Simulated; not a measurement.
# What PBE and MP2 cost for Mg3Se4

Mg3Se4 has 7 atoms, and is taken here with a charge of −1 and with spin multiplicity 2. A run at the MP2/def2-SVPD level (227 basis functions) finished in 30 s, on 4 threads of an Arm Neoverse V1, building on an earlier run. Every run below took under a minute.

Neighbour distances: Mg–Se 2.53 to 2.72 Å, Mg–Mg 2.97 to 3.05 Å. Single points, computed with an electronic-structure code. Settings: unrestricted; no search from other starts; started from an earlier run. Hardware for each run: 4 threads of an Arm Neoverse V1.
- PBE-D4 (def2-SVPD, 227 functions): 16 s; energy −10203.71339 hartree
- r²SCAN-D4 (def2-SVP, 182 functions): 28 s; energy −10205.41655 hartree
- PBE0-D4 (def2-SVPD, 227 functions): 41 s; energy −10204.06950 hartree
- MP2 (def2-SVPD, 227 functions; 39 frozen orbitals): 30 s; energy −10198.29190 hartree, correlation energy −1.05857 hartree

No ratio to PBE-D4/def2-SVPD is drawn for r²SCAN-D4/def2-SVP, PBE0-D4/def2-SVPD or MP2/def2-SVPD, because of different settings or a start from an earlier run.

The MP2/def2-SVPD run was launched with `dft run in.yaml --threads 4 --pin off --events-out ev --progress --plain --max-ram 4787MiB`.

Each time is the wall time of a single run on a shared host, where other jobs can slow it. The times of the program are those of a development build of December 2026. Results belong to these settings; their convergence is not shown here.
